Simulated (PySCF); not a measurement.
# The cost of calculations on C8H6BrFO2

C8H6BrFO2 (SMILES COc1ccc(Br)c(C(=O)F)c1) has 18 atoms, and is taken here as neutral and with spin multiplicity 1. An NMR calculation at the PBE0/pcSseg-1 level (258 basis functions) took 65 s in PySCF, on 1 thread of an Arm Neoverse V1. Every run below took under five minutes.

Neighbour distances include: C–Br 1.88 Å, C–F 1.35 Å, C–O 1.18 to 1.40 Å, C–C 1.38 to 1.48 Å. NMR calculations, computed with PySCF 2.14.0 (with in-house routines). Settings: pcSseg-1 (258 functions); density fitting; continuum solvent, chloroform. Hardware for each run: 1 thread of an Arm Neoverse V1.
- PBE0: 65 s; mean C shielding 54.4 ppm, mean H shielding 25.47 ppm, HOMO–LUMO gap 4.74 eV
- WP04: 64 s; mean C shielding 40.6 ppm, mean H shielding 25.95 ppm, HOMO–LUMO gap 3.79 eV
- ωB97X-D: 88 s; mean C shielding 53.5 ppm, mean H shielding 25.57 ppm, HOMO–LUMO gap 8.13 eV

Each time is the wall time of a single run on a host shared with other jobs, which makes it rough. Results belong to these settings; their convergence is not shown here.
